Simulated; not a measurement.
# What PBE and PBE0 cost for FeO3

FeO3 has 4 atoms, and is taken here with a charge of +1 and with spin multiplicity 2. A run at the PBE0-D4/def2-TZVP level (138 basis functions) took 17 s, on 4 threads of an Intel Xeon at 2.5 GHz, building on an earlier run. Every run below took under a minute.

Neighbour distances: Fe–O 1.52 to 1.63 Å, O–O 1.24 Å. Single points, computed with an electronic-structure code. Settings: def2-TZVP (138 functions); unrestricted; no search from other starts; started from an earlier run. Each one ran with 4 threads of an Intel Xeon at 2.5 GHz.

| Method | Energy (hartree) | Wall time |
| --- | --- | --- |
| PBE-D4 | −1488.57882 | 11 s |
| r²SCAN-D4 | −1488.88326 | 30 s |
| PBE0-D4 | −1488.50509 | 17 s |

No ratio to PBE-D4 is drawn for r²SCAN-D4 or PBE0-D4, because of a start from an earlier run. ⟨S²⟩ of the unrestricted determinant reaches 2.28, against 0.75 for a pure spin state.

The PBE0-D4 run was launched with `dft run in.yaml --threads 4 --pin off --events-out ev --progress --plain --max-ram 3916MiB`.

Times are wall-clock times, each measured once on a shared host, where other jobs can slow it. The program was a development build of December 2026, and later builds may differ in speed. The results hold for the settings shown, and need not be converged.
